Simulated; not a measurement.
# How long does PBE0 take for CH4B2Br?

CH4B2Br (SMILES [BH2-]=CBBr) has 8 atoms, and is taken here with a charge of −1 and with spin multiplicity 3, which need not be its ground state. A run at the PBE0/def2-TZVPD level (204 basis functions) finished in 36 s, on 2 threads of an AMD EPYC (Zen 3). Every run below took under a minute.

Neighbour distances: B–Br 2.03 Å, B–C 1.47 to 1.49 Å, C–H 1.10 Å, B–H 1.21 to 1.23 Å. Single point, run with an electronic-structure code. Settings: def2-TZVPD (204 functions); unrestricted. PBE0 took 36 s on 2 threads of an AMD EPYC (Zen 3). Result: energy −2663.93356 hartree.

Another geometry was used too. Neighbour distances: B–Br 1.99 Å, B–C 1.46 to 1.49 Å, C–H 1.10 Å, B–H 1.19 to 1.20 Å. Single point, computed with an electronic-structure code. Settings: def2-SVPD (133 functions); unrestricted; no search from other starts. r²SCAN-D4 took 12 s on 2 threads of an AMD EPYC (Zen 3). Result: energy −2663.88962 hartree.

The PBE0/def2-TZVPD run was launched with `dft run input.yaml --threads 2 --pin off --max-ram 4350MiB --events-out events.jsonl --progress --plain --runs-dir runs`.

Times are wall-clock times, each measured once on a host shared with other jobs, which makes it rough. The times of the program are those of a development build of December 2026. Unless noted, its times include a search for a lower state from other starts. The results hold for the settings shown, and need not be converged.
